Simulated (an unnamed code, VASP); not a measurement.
# The cost of calculations on Nb2SnAs4

The system is a crystal of composition Nb2SnAs4. A relaxation of cell and atoms at the r²SCAN+rVV10 level (7 atoms, 6×6×6 k mesh) finished in 2.3 min in the unnamed code, on 4 threads of an Arm Neoverse V2.

Starting cell: 7 atoms, space group I-4, edges of 6.667 Å, angles of 129.1°, 129.1° and 74.8°, 24.83 Å³ per atom. Relaxation of cell and atoms, computed with the unnamed code. Settings: plane waves to 500 eV with PAW; a 6×6×6 k mesh; no spin polarisation. r²SCAN+rVV10 took 2.3 min on 4 threads of an Arm Neoverse V2. Result: relaxed volume 26.71 Å³/atom, no gap.

The cell is the same as at the start above. Single point with forces and stress, run with VASP 6.6.1. Settings: plane waves to 500 eV with PAW (As, Nb_sv, Sn_d); a 6×6×6 k mesh; no spin polarisation; PBEsol, with 1 MPI rank on an AMD EPYC (Zen 5). Result: no gap, pressure 0.1 GPa, largest force 0.016 eV/Å.

The r²SCAN+rVV10 run was launched with `dft run input.yaml --threads 4 --pin off --max-ram 4608MiB --backend cpu --events-out ev --progress --plain --runs-dir out`.

Times are wall-clock times, each measured once on a shared host, where other jobs can slow it. The unnamed code was a development build of December 2026, and later builds may differ in speed. The results hold for the settings shown, and need not be converged.
